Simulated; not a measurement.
# What PBE and r²SCAN cost for B4SbN3

The system is a crystal of composition B4SbN3. A run at the r²SCAN level (8 atoms, 10×4×6 k mesh) finished in 12 s, on 4 threads of an Arm Neoverse V1. Every run below took under a minute.

Cell: 8 atoms, space group Pmm2, edges of 2.663, 6.598 and 3.892 Å, angles of 90°, 8.55 Å³ per atom. Single points with forces, stress and bands on a path, computed with an electronic-structure code. Settings: a 10×4×6 k mesh; no spin polarisation. Each run used 4 threads of an Arm Neoverse V1.

| Method | Basis | Gap (eV) | Pressure (GPa) | Largest force (eV/Å) | Wall time |
| --- | --- | --- | --- | --- | --- |
| PBE | PAW, 420 eV | none | 2.5 | 0.101 | 8.9 s |
| r²SCAN | PAW, 500 eV | none | 0.0 | 0.035 | 12 s |

No cost ratio is given, since the runs differ in settings.

Starting cell: 8 atoms, space group Pmm2, edges of 2.674, 6.558 and 3.921 Å, angles of 90°, 8.60 Å³ per atom. Relaxation of cell and atoms, run with an electronic-structure code. Settings: plane waves to 500 eV with PAW; an 8×4×6 k mesh; no spin polarisation. r²SCAN took 47 s on 4 threads of an Arm Neoverse V1. Result: relaxed volume 8.55 Å³/atom, no gap.

The r²SCAN (single point) run was launched with `dft run input.yaml --threads 4 --pin off --max-ram 6451MiB --backend cpu --events-out ev --progress --plain --runs-dir out`.

Each time is the wall time of a single run on a shared host, where other jobs can slow it. The times of the program are those of a development build of December 2026. The results hold for the settings shown, and need not be converged.
